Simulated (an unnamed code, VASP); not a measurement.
# BaF2: results and run times by method

The system is a slab of composition BaF2. A run at the HSE06 level (3 atoms, 6×6×1 k mesh) finished in 38 s in the unnamed code, on one NVIDIA H100 GPU and 2 threads of an AMD EPYC 7R13 (Zen 3).

Cell: 3 atoms, edges of 3.943, 3.943 and 30.280 Å, angles of 90°, 90° and 120°. Single points with forces, stress and bands on a path, run with the unnamed code. Settings: no spin polarisation.

| Method | Basis | k mesh | Gap (eV) | Largest force (eV/Å) | Wall time | Hardware | Notes |
| --- | --- | --- | --- | --- | --- | --- | --- |
| PBE | PAW, 420 eV | 12×12×1 | 5.76 | 0.115 | 8.4 s | 2 threads, AMD EPYC 7R13 (Zen 3) |  |
| r²SCAN | PAW, 500 eV | 12×12×1 | 6.41 | 0.000 | 15 s | 2 threads, AMD EPYC 7R13 (Zen 3) |  |
| HSE06 | PAW, 420 eV | 6×6×1 | 7.68 | 0.033 | 38 s | 1 × NVIDIA H100 + 2 threads, AMD EPYC 7R13 (Zen 3) | also fields on a grid |
| PBE0 | PAW, 420 eV | 6×6×1 | 8.45 | 0.037 | 28 s | 1 × NVIDIA H100 + 2 threads, AMD EPYC 7R13 (Zen 3) |  |

No ratio to PBE is drawn for r²SCAN, HSE06 or PBE0, since the runs differ in hardware or settings.

Another structure of this composition, at the start: 3 atoms, edges of 4.209, 4.209 and 29.830 Å, angles of 90°, 90° and 120°. Relaxations of the atoms and part of the cell, run with the unnamed code. Settings: a 6×6×1 k mesh; no spin polarisation. Each run used one NVIDIA H100 GPU and 2 threads of an AMD EPYC 7R13 (Zen 3).

| Method | Basis | Gap (eV) | Wall time | Notes |
| --- | --- | --- | --- | --- |
| LDA | PAW, 420 eV | 6.38 | 35 s | also fields on a grid |
| r²SCAN | PAW, 500 eV | 7.09 | 45 s |  |

No ratio is drawn from the two times, since the runs differ in settings.

Cell: 3 atoms, edges of 3.943, 3.943 and 30.280 Å, angles of 90°, 90° and 120°. Single points with forces and stress, computed with VASP 6.6.1. Settings: no spin polarisation. Hardware for each run: 1 MPI rank on an Intel Xeon.

| Method | Basis | k mesh | Gap (eV) | Largest force (eV/Å) | Notes |
| --- | --- | --- | --- | --- | --- |
| PBE | PAW (Ba_sv, F), 520 eV | 12×12×1 | 5.81 | 0.234 | also fields on a grid |
| r²SCAN | PAW (Ba_sv, F), 580 eV | 6×6×1 | 6.48 | 0.107 |  |
| r²SCAN0 | PAW (Ba_sv, F), 580 eV | 6×6×1 | 8.90 | 0.005 |  |

The starting cell is the same as just above. Relaxation of the atoms and part of the cell, computed with the unnamed code. Settings: plane waves to 420 eV with PAW; a 6×6×1 k mesh; no spin polarisation. HSE06 took 82 s on one NVIDIA H100 GPU and 2 threads of an AMD EPYC 7R13 (Zen 3). Result: gap 7.67 eV.

Each step of the r²SCAN0 run was launched with `mpirun -np 1 vasp_std > vasp.out`.

Each time is the wall time of a single run on a shared host, where other jobs can slow it. Other jobs may have used the GPU too. The times of the unnamed code are those of a development build of December 2026. Gaps lie between the cell's highest filled and lowest empty level on the k mesh. The results hold for the settings shown, and need not be converged.
